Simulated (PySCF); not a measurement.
Timings for C5H7NSSi: ωB97X-D and PBE0

C5H7NSSi has 15 atoms, and is taken here as neutral and with spin multiplicity 1. An NMR calculation at the PBE0/pcSseg-1 level (185 basis functions) finished in 42 s in PySCF, on 1 thread of an Arm Neoverse N1. Every run below took under a minute.

Neighbour distances include: Si–S 2.21 Å, C–S 1.71 Å, Si–N 2.25 Å, C–N 1.32 to 1.33 Å. NMR calculations with field gradients, computed with PySCF 2.14.0 (with in-house routines). Settings: pcSseg-1 (185 functions); density fitting. Hardware for each run: 1 thread of an Arm Neoverse N1.

Method   Mean C shielding (ppm)  Mean H shielding (ppm)  HOMO–LUMO gap (eV)  Wall time
PBE0     44.4                    25.29                   5.36                42 s
ωB97X-D  42.9                    25.39                   8.81                53 s

No cost ratio is given, since the runs differ in settings.

Times are wall-clock times, each measured once on a shared host, where other jobs can slow it. Results belong to these settings; their convergence is not shown here.
